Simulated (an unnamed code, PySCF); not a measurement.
# What r²SCAN cost for C5H3N3S

C5H3N3S (SMILES C=Cc1nc(C#N)ns1) has 12 atoms, and is taken here as neutral and with spin multiplicity 1. A TDDFT calculation at the PBE0/def2-SVPD level (211 basis functions) finished in PySCF.

Neighbour distances include: N–S 1.62 Å, C–S 1.77 Å, C–N 1.14 to 1.35 Å, C–C 1.33 to 1.44 Å. Single points, run with the unnamed code. Hardware for each run: 4 threads of an Arm Neoverse V1.
- r²SCAN-D4 (def2-SVP, 145 functions; no search from other starts): 2.1 s; energy −754.11423 hartree
- HF (STO-3G, 52 functions): 0.24 s; energy −743.08122 hartree

No cost ratio is given, since the runs differ in settings.

Another geometry was used too. Neighbour distances include: N–S 1.61 Å, C–S 1.77 Å, C–N 1.14 to 1.35 Å, C–C 1.33 to 1.43 Å. TDDFT calculation with polarisability, computed with PySCF 2.14.0 (with in-house routines). Settings: def2-SVPD (211 functions); density fitting; PBE0 (6 singlets and 2 triplets). Result: lowest singlet excitation 4.50 eV, HOMO–LUMO gap 5.07 eV.

The r²SCAN-D4/def2-SVP run was launched with `dft run input.yaml --threads 4 --pin off --max-ram 7830MiB --events-out events.jsonl --progress --plain --runs-dir runs`.

Times are wall-clock times, each measured once on a shared host, where other jobs can slow it. The times of the unnamed code are those of a development build of December 2026. Unless noted, its times include a search for a lower state from other starts. Results belong to these settings; their convergence is not shown here.
